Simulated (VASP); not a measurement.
# What PBE and HSE06 cost for Ba2CaNO6

The system is a crystal of composition Ba2CaNO6. A run at the HSE06 level (10 atoms, 2×2×2 k mesh) took 16 min in VASP, with 1 MPI rank on an AMD EPYC 7571.

Cell: 10 atoms, space group Fm-3m, edges of 5.888 Å, angles of 60°, 14.44 Å³ per atom. Single points with forces and stress, run with VASP 6.6.1. Settings: no spin polarisation.

| Method | Basis | k mesh | Gap (eV) | Pressure (GPa) | Largest force (eV/Å) | Wall time | Hardware | Notes |
| --- | --- | --- | --- | --- | --- | --- | --- | --- |
| PBE | PAW (Ba_sv, Ca_sv, N, O), 600 eV | 7×7×7 | none | −3.3 | 1.232 | 3.0 min | 1 MPI rank, Intel Xeon |  |
| HSE06 | PAW (Ba_sv, Ca_sv, N, O), 520 eV | 2×2×2 | none | −8.6 | 1.964 | 16 min | 1 MPI rank, AMD EPYC 7571 | PRECFOCK = Fast |

No cost ratio is given, since the runs differ in hardware and settings. The forces show that the atoms are well away from equilibrium. The time of HSE06 includes a first step with PBE, which took 64 s.

Each step of the HSE06 run was launched with `mpirun -np 1 vasp_std > vasp.out`.

Times are wall-clock times, each measured once on a host shared with other jobs, which makes it rough. The 2×2×2 mesh is coarse, and a denser one would cost more. Results belong to these settings; their convergence is not shown here.
